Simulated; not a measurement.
# How long does CCSD(T) take for C2H10Al2O2?

C2H10Al2O2 has 16 atoms, and is taken here with a charge of +1 and with spin multiplicity 2. A run at the CCSD(T)/def2-SVP level (142 basis functions) needed 27 s, on 4 threads of an AMD EPYC 9R45 (Zen 5), building on an earlier run. Every run below took under a minute.

Neighbour distances include: Al–Al 2.87 Å, Al–O 1.88 Å, C–O 1.43 Å, Al–H 1.60 Å. Single points, run with an electronic-structure code. Settings: unrestricted; no search from other starts. Each one ran with 4 threads of an AMD EPYC 9R45 (Zen 5).

| Method | Basis | Energy (hartree) | Correlation energy (hartree) | Wall time | Notes |
| --- | --- | --- | --- | --- | --- |
| PBE-D4 | def2-TZVP (258 functions) | −716.87290 | – | 2.8 s | started from an earlier run |
| PBE0-D4 | def2-TZVP (258 functions) | −716.92008 | – | 3.5 s |  |
| CCSD(T) | def2-SVP (142 functions) | −715.45972 | −0.88317 | 27 s | 14 frozen orbitals; started from an earlier run |

No ratio to PBE-D4/def2-TZVP is drawn for PBE0-D4/def2-TZVP or CCSD(T)/def2-SVP, since the runs differ in settings. The T1 diagnostic reaches 0.060, so coupled cluster is less dependable here than usual.

The CCSD(T)/def2-SVP run was launched with `dft run in.yaml --threads 4 --pin off --events-out ev --progress --plain --max-ram 4787MiB`.

Times are wall-clock times, each measured once on a shared host, where other jobs can slow it. The times of the program are those of a development build of December 2026. The results hold for the settings shown, and need not be converged.
